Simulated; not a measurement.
# SeF3 at 8 levels of theory: results, times and hardware

SeF3 (SMILES F[Se+](F)F) has 4 atoms, and is taken here with a charge of +1 and with spin multiplicity 1. A run at the CCSD(T)/def2-QZVPP level (248 basis functions) finished in 57 s, on 4 threads of an AMD EPYC 7R13 (Zen 3). Every run below took under a minute.

Neighbour distances: Se–F 1.65 Å. Single points, computed with an electronic-structure code. Each one ran with 4 threads of an AMD EPYC 7R13 (Zen 3).

| Method | Basis | Energy (hartree) | Correlation energy (hartree) | Wall time | Notes |
| --- | --- | --- | --- | --- | --- |
| LDA | def2-TZVPP | −2695.54892 | – | 0.67 s |  |
| PBE-D4 | def2-TZVPP | −2700.22509 | – | 0.73 s |  |
| r²SCAN-D4 | def2-TZVPP | −2700.71807 | – | 1.8 s |  |
| B3LYP-D4 | def2-TZVPP | −2700.87702 | – | 1.2 s |  |
| PBE0-D4 | def2-SVP (74 functions) | −2699.58185 | – | 0.69 s |  |
| ωB97M-V | def2-TZVPP | −2700.64398 | – | 2.4 s |  |
| B2PLYP | def2-TZVPP | −2700.31240 | – | 1.8 s | 12 frozen orbitals |
| CCSD(T) | def2-TZVPP | −2698.96556 | −1.04941 | 6.6 s | 12 frozen orbitals |
| CCSD(T) | def2-QZVPP (248 functions) | −2699.38616 | −1.40228 | 57 s | 12 frozen orbitals |

On like hardware and at like settings, ωB97M-V/def2-TZVPP took about 1.4 times as long as r²SCAN-D4/def2-TZVPP, B2PLYP/def2-TZVPP about as long and CCSD(T)/def2-TZVPP about 3.7 times. No ratio to r²SCAN-D4/def2-TZVPP is drawn for PBE0-D4/def2-SVP or CCSD(T)/def2-QZVPP, since the runs differ in settings.

The CCSD(T)/def2-QZVPP run was launched with `dft run input.yaml --threads 4 --pin off --max-ram 10240MiB --backend cpu --events-out ev --progress --plain --runs-dir out`.

Each time is the wall time of a single run on a shared host, where other jobs can slow it. The program was a development build of December 2026, and later builds may differ in speed. Unless noted, its times include a search for a lower state from other starts. The results hold for the settings shown, and need not be converged.
